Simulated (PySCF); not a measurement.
# The cost of calculations on C9H9GdO6

C9H9GdO6 has 25 atoms, and is taken here as neutral and with spin multiplicity 1. A run at the CAM-B3LYP level (288 basis functions) took 49 s in PySCF, on 8 threads of an Arm Neoverse V1, building on an earlier run.

Neighbour distances include: Gd–O 2.31 Å, Gd–C 3.33 Å, C–O 1.26 Å, C–C 1.40 Å. Single points with forces, run with PySCF 2.14.0. Settings: Gd lcecp-1-SVP with ECP53, O def2-SVP, C def2-SVP, H def2-SVP (288 functions); density fitting; 7 f electrons in the core, outside the multiplicity; started from an earlier run. Hardware for each run: 8 threads of an Arm Neoverse V1.
- BLYP: 28 s; energy −835.07105 hartree, HOMO–LUMO gap 3.18 eV
- revPBE: 26 s; energy −835.10754 hartree, HOMO–LUMO gap 3.22 eV
- HF: 21 s; energy −830.36855 hartree, HOMO–LUMO gap 11.46 eV
- CAM-B3LYP: 49 s; energy −834.92942 hartree, HOMO–LUMO gap 7.51 eV

No ratio to BLYP is drawn for CAM-B3LYP, because of a start from an earlier run.

The CAM-B3LYP run was launched with `OMP_NUM_THREADS=8 python run.py`.

Times are wall-clock times, each measured once on a host shared with other jobs, which makes it rough. The results hold for the settings shown, and need not be converged.
